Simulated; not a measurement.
# Timings for CH3F2Si: PBE, CCSD(T) and more

CH3F2Si has 7 atoms, and is taken here with a charge of −1 and with spin multiplicity 1. A run at the CCSD(T)/def2-TZVPPD level (216 basis functions) finished in 88 s, on 2 threads of an Arm Neoverse V2. Every run below took under five minutes.

Neighbour distances: Si–C 1.64 Å, F–H 0.98 Å, C–H 1.08 Å. No bond of normal length joins HF, CHSi and HF, which come within 1.87 Å. Single points, run with an electronic-structure code. Settings: def2-TZVPPD (216 functions). Each one ran with 2 threads of an Arm Neoverse V2.

| Method | Energy (hartree) | Correlation energy (hartree) | HOMO–LUMO gap (eV) | Wall time | Notes |
| --- | --- | --- | --- | --- | --- |
| PBE-D4 | −528.82317 | – | – | 1.8 s |  |
| r²SCAN-D4 | −529.06620 | – | – | 3.7 s |  |
| B3LYP-D4 | −529.23747 | – | – | 3.2 s |  |
| PBE0-D4 | −528.84035 | – | 5.38 | 2.7 s |  |
| ωB97M-V | −529.10996 | – | – | 9.0 s |  |
| CCSD(T) | −528.38027 | −0.89820 | – | 88 s | 8 frozen orbitals |

At the same numerical settings on the same kind of machine, r²SCAN-D4 took about 2.1 times as long as PBE-D4, ωB97M-V about 5.1 times and CCSD(T) about 50 times.

The CCSD(T) run was launched with `dft run in.yaml --threads 2 --pin off --events-out ev --progress --plain --max-ram 4352MiB`.

Times are wall-clock times, each measured once on a host shared with other jobs, which makes it rough. The times of the program are those of a development build of December 2026. Unless noted, its times include a search for a lower state from other starts. The results hold for the settings shown, and need not be converged.
